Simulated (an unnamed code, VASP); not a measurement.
# The cost of calculations on TaSn

The system is a crystal of composition TaSn. A run at the r²SCAN level (4 atoms, 10×10×6 k mesh) needed 11 s in the unnamed code, on 1 thread of an AMD EPYC 9R45 (Zen 5).

Starting cell: 4 atoms, space group P4/nmm, edges of 3.550, 3.550 and 6.750 Å, angles of 90°, 21.27 Å³ per atom. Relaxation of cell and atoms, computed with VASP 6.6.1. Settings: plane waves to 520 eV with PAW (Sn_d, Ta_pv); a 6×6×3 k mesh; no spin polarisation; PBE with 2 MPI ranks on an Intel Xeon 6975P-C (Granite Rapids). Result: relaxed volume 20.21 Å³/atom, no gap.

Another cell: 4 atoms, space group P4/nmm, edges of 3.648, 3.648 and 6.085 Å, angles of 90°, 20.25 Å³ per atom. Single point with forces and stress, run with the unnamed code. Settings: plane waves to 500 eV with PAW; a 10×10×6 k mesh; no spin polarisation. r²SCAN took 11 s on 1 thread of an AMD EPYC 9R45 (Zen 5). Result: no gap, pressure −2.7 GPa, largest force 0.035 eV/Å.

The r²SCAN run was launched with `dft run input.yaml --threads 1 --pin off --max-ram 2560MiB --backend cpu --events-out ev --progress --plain --runs-dir out`.

Each time is the wall time of a single run on a host shared with other jobs, which makes it rough. The times of the unnamed code are those of a development build of December 2026. Results belong to these settings; their convergence is not shown here.
